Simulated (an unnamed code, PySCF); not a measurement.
# How long does CCSD(T) take for C3H5BF3N?

C3H5BF3N (SMILES F[BH2-][N+]#CCC(F)F) has 13 atoms, and is taken here as neutral and with spin multiplicity 1. A run at the CCSD(T)/def2-SVP level (137 basis functions) finished in 26 s in the unnamed code, on 4 threads of an Arm Neoverse V2.

Neighbour distances include: C–F 1.35 Å, B–F 1.38 Å, C–N 1.15 Å, C–C 1.46 to 1.53 Å. Single points, run with the unnamed code. Each one ran with 4 threads of an Arm Neoverse V2.
- MP2 (def2-TZVPP, 318 functions; 8 frozen orbitals): 5.7 s; energy −495.73074 hartree, correlation energy −1.53324 hartree
- CCSD(T) (def2-SVP, 137 functions; 8 frozen orbitals): 26 s; energy −494.87893 hartree, correlation energy −1.27875 hartree

No cost ratio is given, since the runs differ in settings.

Another geometry was used too. Neighbour distances include: C–F 1.35 Å, B–F 1.39 Å, C–N 1.15 Å, B–N 1.52 Å. NMR calculation with field gradients, run with PySCF 2.14.0 (with in-house routines). Settings: pcSseg-1 (161 functions); density fitting; PBE0. Result: mean C shielding 96.4 ppm, mean H shielding 27.72 ppm, HOMO–LUMO gap 6.15 eV.

Another geometry was used too. Neighbour distances include: C–F 1.35 Å, B–F 1.39 Å, C–N 1.15 Å, C–C 1.43 to 1.54 Å. Single point, computed with the unnamed code. Settings: def2-SVP (137 functions); no search from other starts. r²SCAN-D4 took 1.4 s on 4 threads of an Arm Neoverse V2. Result: energy −495.84951 hartree.

The CCSD(T)/def2-SVP run was launched with `dft run input.yaml --threads 4 --pin off --max-ram 7830MiB --events-out events.jsonl --progress --plain --runs-dir runs`.

Times are wall-clock times, each measured once on a host shared with other jobs, which makes it rough. The times of the unnamed code are those of a development build of December 2026. Unless noted, its times include a search for a lower state from other starts. The results hold for the settings shown, and need not be converged.
